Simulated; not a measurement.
# How long does r²SCAN take for InH5SO3?

InH5SO3 has 10 atoms, and is taken here as neutral and with spin multiplicity 1. A run at the r²SCAN-D4/def2-SVP level (111 basis functions) needed 2.8 s, on 2 threads of an Arm Neoverse V2. Every run below took under ten seconds.

Neighbour distances include: In–S 2.88 Å, In–O 2.06 to 2.16 Å, S–O 1.50 to 2.13 Å, In–H 1.67 to 1.68 Å. Single points, computed with an electronic-structure code. Each one ran with 2 threads of an Arm Neoverse V2.
- r²SCAN-D4 (def2-SVP, 111 functions; no search from other starts; core potential): 2.8 s; energy −816.55429 hartree, HOMO–LUMO gap 5.22 eV
- HF (STO-3G, 56 functions): 0.56 s; energy −6300.29880 hartree

No cost ratio is given, since the runs differ in settings.

The r²SCAN-D4/def2-SVP run was launched with `dft run input.yaml --threads 2 --pin off --max-ram 5220MiB --events-out events.jsonl --progress --plain --runs-dir runs`.

Each time is the wall time of a single run on a host shared with other jobs, which makes it rough. The times of the program are those of a development build of December 2026. Unless noted, its times include a search for a lower state from other starts. The results hold for the settings shown, and need not be converged.
